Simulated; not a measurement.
# Timings for Mg32CuS32: r²SCAN and HSE06

The system is a supercell of composition Mg32CuS32 with a charge of +1 per cell. A run at the HSE06 level (65 atoms, 1×1×1 shifted k mesh) took 30 s, on one NVIDIA GB300 GPU and 8 threads of an Arm Neoverse V2. Every run below took under a minute.

Cell: 65 atoms, edges of 11.303 Å, angles of 90°, 22.22 Å³ per atom. Single point with forces, populations and analysis of states, run with an electronic-structure code. Settings: plane waves to 420 eV with PAW; a 1×1×1 shifted k mesh; no spin polarisation; symmetry off. HSE06 took 30 s on one NVIDIA GB300 GPU and 8 threads of an Arm Neoverse V2. Result: gap 4.97 eV, largest force 0.196 eV/Å.

Another structure of this composition: 65 atoms, edges of 10.364 Å, angles of 90°, 17.13 Å³ per atom. Single point with forces, populations and analysis of states, computed with an electronic-structure code. Settings: plane waves to 500 eV with PAW; a 1×1×1 shifted k mesh; no spin polarisation; symmetry off. r²SCAN took 5.7 s on one NVIDIA GB300 GPU and 8 threads of an Arm Neoverse V2. Result: gap 4.00 eV, largest force 0.037 eV/Å.

The HSE06 run was launched with `dft run in.yaml --threads 8 --pin off --max-ram 118750MiB --runs-dir r --events-out ev --progress --plain --backend cuda --devices 0,`.

Times are wall-clock times, each measured once on a host shared with other jobs, which makes it rough. Other jobs may have used the GPU too. The times of the program are those of a development build of December 2026. Gaps lie between the cell's highest filled and lowest empty level on the k mesh. The results hold for the settings shown, and need not be converged.
